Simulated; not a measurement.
The cost of calculations on C3H5BrN2Si

C3H5BrN2Si (SMILES [SiH3]c1cnc(Br)[nH]1) has 12 atoms, and is taken here as neutral and with spin multiplicity 1. A run at the CCSD(T)/def2-SVP level (145 basis functions) took 3.7 min, on 2 threads of an AMD EPYC (Zen 3).

Neighbour distances include: C–Br 1.87 Å, Si–C 1.86 Å, C–N 1.31 to 1.39 Å, C–C 1.39 Å. Single points, computed with an electronic-structure code. Hardware for each run: 2 threads of an AMD EPYC (Zen 3).

Method   Basis                       Energy (hartree)  Correlation energy (hartree)  Wall time  Notes
MP2      def2-TZVPP (315 functions)  −3088.11539       −1.27489                      91 s       19 frozen orbitals
CCSD(T)  def2-SVP (145 functions)    −3087.29109       −1.12295                      3.7 min    19 frozen orbitals

No cost ratio is given, since the runs differ in settings.

Another geometry was used too. Neighbour distances include: C–Br 1.86 Å, Si–C 1.87 Å, C–N 1.30 to 1.38 Å, C–C 1.38 Å. Single point, computed with an electronic-structure code. Settings: def2-SVP (145 functions); no search from other starts. r²SCAN-D4 took 17 s on 2 threads of an AMD EPYC (Zen 3). Result: energy −3089.74099 hartree, HOMO–LUMO gap 5.06 eV.

The CCSD(T)/def2-SVP run was launched with:
    dft run input.yaml --threads 2 --pin off --max-ram 5220MiB --events-out events.jsonl --progress --plain --runs-dir runs

Times are wall-clock times, each measured once on a shared host, where other jobs can slow it. The program was a development build of December 2026, and later builds may differ in speed. Unless noted, its times include a search for a lower state from other starts. The results hold for the settings shown, and need not be converged.
